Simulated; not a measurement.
# Timings for B3PbO: PBE, PBE0 and more

B3PbO has 5 atoms, and is taken here as neutral and with spin multiplicity 2. A run at the PBE0-D4/def2-SVPD level (115 basis functions) needed 14 s, on 4 threads of an Intel Xeon at 2.5 GHz (Skylake/Cascade Lake). Every run below took under five minutes.

Neighbour distances: B–Pb 2.20 to 2.86 Å, B–O 1.21 Å, B–B 1.53 to 1.63 Å. Single points, run with an electronic-structure code. Settings: unrestricted; core potential. Each one ran with 4 threads of an Intel Xeon at 2.5 GHz (Skylake/Cascade Lake).

| Method | Basis | Energy (hartree) | Wall time | Notes |
| --- | --- | --- | --- | --- |
| LDA | def2-TZVPPD | −341.01794 | 32 s |  |
| PBE-D4 | def2-TZVPPD | −342.48489 | 67 s |  |
| r²SCAN-D4 | def2-TZVPPD | −342.64338 | 2.7 min |  |
| B3LYP-D4 | def2-TZVPPD | −342.72642 | 73 s |  |
| PBE0-D4 | def2-SVPD (115 functions) | −342.28657 | 14 s |  |
| ωB97M-V | def2-TZVPPD | −342.51069 | 2.5 min |  |
| B2PLYP | def2-TZVPPD | −342.29437 | 96 s | 8 frozen orbitals |

No ratio to PBE-D4/def2-TZVPPD is drawn for the higher levels, because of different settings or searches for a lower state.

The PBE0-D4/def2-SVPD run was launched with `dft run input.yaml --threads 4 --pin off --max-ram 10240MiB --backend cpu --events-out ev --progress --plain --runs-dir out`.

Times are wall-clock times, each measured once on a shared host, where other jobs can slow it. The program was a development build of December 2026, and later builds may differ in speed. Unless noted, its times include a search for a lower state from other starts. Results belong to these settings; their convergence is not shown here.
